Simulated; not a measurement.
# C5H9BClF at 2 levels of theory: results, times and hardware

C5H9BClF (SMILES C=C(C)CCB(F)Cl) has 17 atoms, and is taken here as neutral and with spin multiplicity 3, which need not be its ground state. A run at the CCSD(T)/def2-SVP level (161 basis functions) needed 6.2 min, on 2 threads of an Intel Xeon at 2.7 GHz. Every run below took under ten minutes.

Neighbour distances include: B–Cl 1.77 Å, B–F 1.33 Å, C–C 1.46 to 1.56 Å, B–C 1.56 Å. Single points, computed with an electronic-structure code. Settings: unrestricted. Hardware for each run: 2 threads of an Intel Xeon at 2.7 GHz.

| Method | Basis | Energy (hartree) | Correlation energy (hartree) | Wall time | Notes |
| --- | --- | --- | --- | --- | --- |
| MP2 | def2-TZVPP (385 functions) | −779.69905 | −1.33346 | 36 s | 12 frozen orbitals |
| CCSD(T) | def2-SVP (161 functions) | −779.01837 | −1.16806 | 6.2 min | 12 frozen orbitals |

No cost ratio is given, since the runs differ in settings.

The CCSD(T)/def2-SVP run was launched with `dft run input.yaml --threads 2 --pin off --max-ram 5220MiB --events-out events.jsonl --progress --plain --runs-dir runs`.

Each time is the wall time of a single run on a host shared with other jobs, which makes it rough. The times of the program are those of a development build of December 2026. Unless noted, its times include a search for a lower state from other starts. The results hold for the settings shown, and need not be converged.
